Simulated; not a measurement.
# AlH5SO: results and run times by method

AlH5SO has 8 atoms, and is taken here as neutral and with spin multiplicity 1. A run at the CCSD(T)/def2-TZVPP level (185 basis functions) finished in 36 s, on 2 threads of an Arm Neoverse V2. Every run below took under a minute.

Neighbour distances include: Al–S 2.25 Å, Al–O 2.01 Å, S–H 1.34 Å, Al–H 1.58 to 1.59 Å. The geometry need not be a minimum. Single points, computed with an electronic-structure code. Hardware for each run: 2 threads of an Arm Neoverse V2.

| Method | Basis | Energy (hartree) | Correlation energy (hartree) | HOMO–LUMO gap (eV) | Wall time | Notes |
| --- | --- | --- | --- | --- | --- | --- |
| BLYP-D4 | def2-TZVPP (185 functions) | −718.95283 | – | – | 1.9 s |  |
| PBE-D4 | def2-TZVPP (185 functions) | −718.56989 | – | – | 1.9 s |  |
| B97M-V | def2-TZVPP (185 functions) | −718.78823 | – | – | 8.5 s |  |
| r²SCAN-D4 | def2-TZVPP (185 functions) | −718.87323 | – | – | 4.3 s |  |
| HF | STO-3G (28 functions) | −708.95949 | – | – | 0.10 s |  |
| B3LYP-D4 | def2-TZVPP (185 functions) | −719.02089 | – | – | 2.9 s |  |
| PBE0-D4 | def2-TZVPP (185 functions) | −718.63076 | – | 6.84 | 2.8 s |  |
| ωB97M-V | def2-TZVPP (185 functions) | −718.89053 | – | – | 9.0 s |  |
| PBE-QIDH | def2-TZVPP (185 functions) | −718.44696 | – | – | 4.8 s | 11 frozen orbitals |
| MP2 | def2-QZVPP (347 functions) | −717.93552 | −0.57429 | – | 15 s | 11 frozen orbitals |
| RPA@PBE | def2-TZVPP (185 functions) | −718.20241 | −0.90297 | – | 4.0 s | 11 frozen orbitals |
| CCSD(T) | def2-TZVPP (185 functions) | −717.92848 | −0.58963 | – | 36 s | 11 frozen orbitals |

With matching settings and hardware, PBE-QIDH/def2-TZVPP took about 2.6 times as long as PBE-D4/def2-TZVPP, RPA@PBE/def2-TZVPP about 2.2 times and CCSD(T)/def2-TZVPP about 19 times. No ratio to PBE-D4/def2-TZVPP is drawn for MP2/def2-QZVPP, since the runs differ in settings.

The CCSD(T)/def2-TZVPP run was launched with `dft run in.yaml --threads 2 --pin off --events-out ev --progress --plain --max-ram 4352MiB`.

Times are wall-clock times, each measured once on a shared host, where other jobs can slow it. The times of the program are those of a development build of December 2026. Unless noted, its times include a search for a lower state from other starts. The results hold for the settings shown, and need not be converged.
